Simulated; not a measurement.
# WO2: results and run times by method

WO2 has 3 atoms, and is taken here as neutral and with spin multiplicity 1. A run at the CCSD(T)/def2-TZVPP level (118 basis functions) needed 9.5 s, on 4 threads of an Arm Neoverse V1, building on an earlier run.

Neighbour distances: W–O 1.87 Å, O–O 1.46 Å. Single points, run with an electronic-structure code. Settings: no search from other starts; core potential; started from an earlier run. Hardware for each run: 4 threads of an Arm Neoverse V1.

| Method | Basis | Energy (hartree) | Correlation energy (hartree) | HOMO–LUMO gap (eV) | Dipole (D) | Wall time | Notes |
| --- | --- | --- | --- | --- | --- | --- | --- |
| PBE-D4 | def2-TZVP (102 functions) | −217.29696 | – | – | 2.71 | 1.5 s | also forces |
| B97M-V | def2-TZVP (102 functions) | −217.34127 | – | 0.42 | – | 2.6 s |  |
| r²SCAN-D4 | def2-TZVP (102 functions) | −217.34915 | – | 0.12 | – | 3.2 s |  |
| CAM-B3LYP-D4 | def2-TZVP (102 functions) | −217.28637 | – | 4.75 | – | 3.0 s |  |
| PBE0-D4 | def2-TZVP (102 functions) | −217.21386 | – | 2.12 | – | 1.6 s |  |
| CCSD(T) | def2-TZVPP (118 functions) | −216.88399 | −0.93633 | – | – | 9.5 s | 2 frozen orbitals |

No ratio to PBE-D4/def2-TZVP is drawn for the higher levels, since the runs differ in settings.

The CCSD(T)/def2-TZVPP run was launched with `dft run in.yaml --threads 4 --pin off --events-out ev --progress --plain --max-ram 3916MiB`.

Times are wall-clock times, each measured once on a shared host, where other jobs can slow it. The program was a development build of December 2026, and later builds may differ in speed. The results hold for the settings shown, and need not be converged.
